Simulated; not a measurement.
# C5H5FSe: results and run times by method

C5H5FSe (SMILES C=C1C=C(F)[Se]C1) has 12 atoms, and is taken here as neutral and with spin multiplicity 1. A run at the r²SCAN-D4/def2-SVP level (141 basis functions) needed 2.1 s, on 4 threads of an Arm Neoverse V2. Every run below took under ten seconds.

Neighbour distances: C–Se 1.89 to 1.97 Å, C–F 1.33 Å, C–C 1.33 to 1.51 Å, C–H 1.07 to 1.09 Å. Single points, computed with an electronic-structure code. Each run used 4 threads of an Arm Neoverse V2.

| Method | Basis | Energy (hartree) | Wall time | Notes |
| --- | --- | --- | --- | --- |
| r²SCAN-D4 | def2-SVP (141 functions) | −2694.21559 | 2.1 s | no search from other starts |
| HF | STO-3G (53 functions) | −2661.48113 | 0.22 s |  |

No ratio is drawn from the two times, since the runs differ in settings.

The r²SCAN-D4/def2-SVP run was launched with `dft run input.yaml --threads 4 --pin off --max-ram 7830MiB --events-out events.jsonl --progress --plain --runs-dir runs`.

Times are wall-clock times, each measured once on a shared host, where other jobs can slow it. The program was a development build of December 2026, and later builds may differ in speed. Unless noted, its times include a search for a lower state from other starts. The results hold for the settings shown, and need not be converged.
